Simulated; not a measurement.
How long does r²SCAN take for P20?

The system is a slab of composition P20. A relaxation of the atoms at the r²SCAN level (20 atoms, 8×10×1 k mesh) took 78 s, on 8 threads of an Intel Xeon 6975P-C (Granite Rapids). Every run below took under five minutes.

Starting cell: 20 atoms, edges of 4.374, 3.313 and 39.076 Å, angles of 90°. Relaxations of the atoms, run with an electronic-structure code. Further output: fields on a grid. Settings: an 8×10×1 k mesh; no spin polarisation.

Method  Basis        Gap (eV)  Wall time  Hardware
LDA     PAW, 420 eV  none      50 s       8 threads, Arm Neoverse V1
PBE     PAW, 420 eV  0.10      54 s       8 threads, Arm Neoverse V1
r²SCAN  PAW, 500 eV  0.08      78 s       8 threads, Intel Xeon 6975P-C (Granite Rapids)

No ratio to PBE is drawn for r²SCAN, since the runs differ in hardware and settings.

The r²SCAN run was launched with:
    dft run input.yaml --threads 8 --pin off --max-ram 16384MiB --backend cpu --events-out ev --progress --plain --runs-dir out

Times are wall-clock times, each measured once on a host shared with other jobs, which makes it rough. The times of the program are those of a development build of December 2026. Gaps lie between the cell's highest filled and lowest empty level on the k mesh. The results hold for the settings shown, and need not be converged.
